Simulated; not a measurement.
# C4H7BS: results and run times by method

C4H7BS (SMILES BC=CC=CS) has 13 atoms, and is taken here as neutral and with spin multiplicity 1. A run at the CCSD(T)/def2-SVP level (123 basis functions) took 48 s, on 2 threads of an AMD EPYC (Zen 3).

Neighbour distances include: C–S 1.75 Å, C–C 1.36 to 1.44 Å, B–C 1.53 Å, S–H 1.35 Å. Single points, run with an electronic-structure code. Each run used 2 threads of an AMD EPYC (Zen 3).
- MP2 (def2-TZVPP, 295 functions; 10 frozen orbitals): 37 s; energy −578.70006 hartree, correlation energy −0.91857 hartree
- CCSD(T) (def2-SVP, 123 functions; 10 frozen orbitals): 48 s; energy −578.28502 hartree, correlation energy −0.83990 hartree

No cost ratio is given, since the runs differ in settings.

Another geometry was used too. Neighbour distances include: C–S 1.75 Å, C–C 1.34 to 1.43 Å, B–C 1.53 Å, S–H 1.33 Å. Single point, run with an electronic-structure code. Settings: def2-SVP (123 functions); no search from other starts. r²SCAN-D4 took 5.7 s on 2 threads of an AMD EPYC (Zen 3). Result: energy −579.22016 hartree, HOMO–LUMO gap 2.88 eV.

The CCSD(T)/def2-SVP run was launched with `dft run input.yaml --threads 2 --pin off --max-ram 5220MiB --events-out events.jsonl --progress --plain --runs-dir runs`.

Each time is the wall time of a single run on a host shared with other jobs, which makes it rough. The times of the program are those of a development build of December 2026. Unless noted, its times include a search for a lower state from other starts. Results belong to these settings; their convergence is not shown here.
